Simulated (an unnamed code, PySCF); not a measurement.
Timings for C4H5ClGe: r²SCAN, CCSD(T) and more

C4H5ClGe (SMILES [Cl][GeH]1[CH]=CC=[CH]1) has 11 atoms, and is taken here as neutral and with spin multiplicity 1. A run at the CCSD(T)/def2-SVP level (131 basis functions) needed 17 s in the unnamed code, on 4 threads of an Arm Neoverse V1.

Neighbour distances include: Ge–Cl 2.17 Å, Ge–C 1.94 Å, C–C 1.35 to 1.49 Å, Ge–H 1.53 Å. Single points, run with the unnamed code. Each run used 4 threads of an Arm Neoverse V1.

Method   Basis                       Energy (hartree)  Correlation energy (hartree)  Wall time  Notes
MP2      def2-TZVPP (284 functions)  −2690.39013       −1.06741                      7.2 s      18 frozen orbitals
CCSD(T)  def2-SVP (131 functions)    −2689.68048       −0.95097                      17 s       18 frozen orbitals

No cost ratio is given, since the runs differ in settings.

Another geometry was used too. Neighbour distances include: Ge–Cl 2.11 Å, Ge–C 1.97 Å, C–C 1.34 to 1.46 Å, Ge–H 1.52 Å. TDDFT calculation with polarisability and fields on a grid, computed with PySCF 2.14.0 (with in-house routines). Settings: def2-SVPD (185 functions); density fitting; PBE0 (6 singlets and 2 triplets). Result: lowest singlet excitation 4.16 eV, HOMO–LUMO gap 5.11 eV.

Neighbour distances include: Ge–Cl 2.11 Å, Ge–C 1.97 Å, C–C 1.34 to 1.46 Å, Ge–H 1.52 Å. Single point, computed with the unnamed code. Settings: def2-SVP (131 functions); no search from other starts. r²SCAN-D4 took 2.0 s on 4 threads of an Arm Neoverse V1. Result: energy −2691.98715 hartree.

The CCSD(T)/def2-SVP run was launched with:
    dft run input.yaml --threads 4 --pin off --max-ram 7830MiB --events-out events.jsonl --progress --plain --runs-dir runs

Times are wall-clock times, each measured once on a shared host, where other jobs can slow it. The times of the unnamed code are those of a development build of December 2026. Unless noted, its times include a search for a lower state from other starts. Results belong to these settings; their convergence is not shown here.
